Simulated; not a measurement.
Timings for AlSiH5O4: r²SCAN, CCSD(T) and more

AlSiH5O4 (SMILES [OH][AlH][O][SiH](O)O) has 11 atoms, and is taken here as neutral and with spin multiplicity 1. A run at the CCSD(T)/def2-SVP level (117 basis functions) finished in 17 s, on 2 threads of an Arm Neoverse V1.

Neighbour distances include: Si–O 1.63 to 1.67 Å, Al–O 1.70 to 1.72 Å, Si–H 1.48 Å, Al–H 1.57 Å. Single points, run with an electronic-structure code. Hardware for each run: 2 threads of an Arm Neoverse V1.

Method   Basis                       Energy (hartree)  Correlation energy (hartree)  Wall time  Notes
MP2      def2-TZVPP (278 functions)  −834.82132        −1.15411                      9.3 s      14 frozen orbitals
CCSD(T)  def2-SVP (117 functions)    −834.02422        −0.95009                      17 s       14 frozen orbitals

No cost ratio is given, since the runs differ in settings.

Another geometry was used too. Neighbour distances include: Si–O 1.62 to 1.63 Å, Al–O 1.64 to 1.67 Å, Si–H 1.45 Å, Al–H 1.50 Å. Single point, run with an electronic-structure code. Settings: def2-SVP (117 functions); no search from other starts. r²SCAN-D4 took 2.5 s on 2 threads of an Arm Neoverse V1. Result: energy −835.46650 hartree, HOMO–LUMO gap 7.23 eV.

The CCSD(T)/def2-SVP run was launched with:
    dft run input.yaml --threads 2 --pin off --max-ram 5220MiB --events-out events.jsonl --progress --plain --runs-dir runs

Each time is the wall time of a single run on a shared host, where other jobs can slow it. The program was a development build of December 2026, and later builds may differ in speed. Unless noted, its times include a search for a lower state from other starts. Results belong to these settings; their convergence is not shown here.
